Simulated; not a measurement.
# What PBE and PBE0 cost for ZnNH3ClF

ZnNH3ClF has 7 atoms, and is taken here as neutral and with spin multiplicity 1. A geometry optimisation at the PBE0/def2-mTZVP level (102 basis functions) needed 18 s, on 2 threads of an Intel Xeon 6975P-C (Granite Rapids). Every run below took under a minute.

Neighbour distances at the start: Zn–Cl 2.09 Å, Zn–F 1.78 Å, N–H 1.02 Å. No bond of normal length joins ZnClF and NH3, which come within 2.18 Å. Geometry optimisation, computed with an electronic-structure code. Settings: def2-mTZVP (102 functions). PBE0 took 18 s on 2 threads of an Intel Xeon 6975P-C (Granite Rapids). Result: energy −2395.62046 hartree, dipole 6.28 D.

Neighbour distances at the start: Zn–Cl 2.10 Å, Zn–F 1.78 Å, N–H 1.03 Å. No bond of normal length joins ZnClF and NH3, which come within 2.18 Å. Geometry optimisation, run with an electronic-structure code. Settings: def2-SVP (92 functions). PBE-D4 took 13 s on 2 threads of an Intel Xeon Platinum 8488C (Sapphire Rapids). Result: energy −2394.95207 hartree, dipole 5.66 D.

The PBE0/def2-mTZVP run was launched with `dft run input.yaml --threads 2 --pin off --max-ram 3072MiB --backend cpu --events-out ev --progress --plain --runs-dir out`.

Each time is the wall time of a single run on a shared host, where other jobs can slow it. The program was a development build of December 2026, and later builds may differ in speed. Unless noted, its times include a search for a lower state from other starts. Results belong to these settings; their convergence is not shown here.
